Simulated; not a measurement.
# Timings for C4H6OSSi: r²SCAN, CCSD(T) and more

C4H6OSSi (SMILES Oc1cc([SiH3])cs1) has 13 atoms, and is taken here as neutral and with spin multiplicity 1. A run at the CCSD(T)/def2-SVP level (136 basis functions) needed 41 s, on 2 threads of an AMD EPYC 7R43 (Zen 3).

Neighbour distances include: C–S 1.74 to 1.75 Å, Si–C 1.88 Å, C–O 1.35 Å, C–C 1.38 to 1.44 Å. Single points, run with an electronic-structure code. Each one ran with 2 threads of an AMD EPYC 7R43 (Zen 3).
- MP2 (def2-TZVPP, 323 functions; 15 frozen orbitals): 22 s; energy −917.54065 hartree, correlation energy −1.17264 hartree
- CCSD(T) (def2-SVP, 136 functions; 15 frozen orbitals): 41 s; energy −916.89460 hartree, correlation energy −1.03245 hartree

No ratio is drawn from the two times, since the runs differ in settings.

Another geometry was used too. Neighbour distances include: C–S 1.73 Å, Si–C 1.88 Å, C–O 1.36 Å, C–C 1.36 to 1.42 Å. Single point, run with an electronic-structure code. Settings: def2-SVP (136 functions); no search from other starts. r²SCAN-D4 took 5.7 s on 2 threads of an AMD EPYC 7R43 (Zen 3). Result: energy −918.35221 hartree, HOMO–LUMO gap 4.30 eV.

The CCSD(T)/def2-SVP run was launched with `dft run input.yaml --threads 2 --pin off --max-ram 5220MiB --events-out events.jsonl --progress --plain --runs-dir runs`.

Each time is the wall time of a single run on a host shared with other jobs, which makes it rough. The program was a development build of December 2026, and later builds may differ in speed. Unless noted, its times include a search for a lower state from other starts. Results belong to these settings; their convergence is not shown here.
